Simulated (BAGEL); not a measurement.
# Timings for C3H4FO: HF, B3LYP and more

C3H4FO has 9 atoms, and is taken here with a charge of +1 and with spin multiplicity 1. A run at the B3LYP/def2-SVP level (90 basis functions) finished in 10 s in BAGEL, on 1 thread of an Arm Neoverse V2. Every run below took under a minute.

Neighbour distances: C–F 1.34 Å, C–O 1.22 Å, C–C 1.42 to 1.47 Å, C–H 1.08 to 1.11 Å. Single points, run with BAGEL 1.2.2. Settings: def2-SVP (90 functions); density fitting with qzvpp-jkfit. Hardware for each run: 1 thread of an Arm Neoverse V2.
- HF: 1.6 s; energy −289.62801 hartree, HOMO–LUMO gap 12.12 eV
- B3LYP: 10 s; energy −291.17867 hartree, HOMO–LUMO gap 2.74 eV
- PBE0: 9.9 s; energy −290.86173 hartree, HOMO–LUMO gap 3.21 eV

No ratio to HF is drawn for B3LYP or PBE0, because of a very short run.

The B3LYP run was launched with `BAGEL_NUM_THREADS=1 BAGEL input.json > input.out`.

Each time is the wall time of a single run on a host shared with other jobs, which makes it rough. The results hold for the settings shown, and need not be converged.
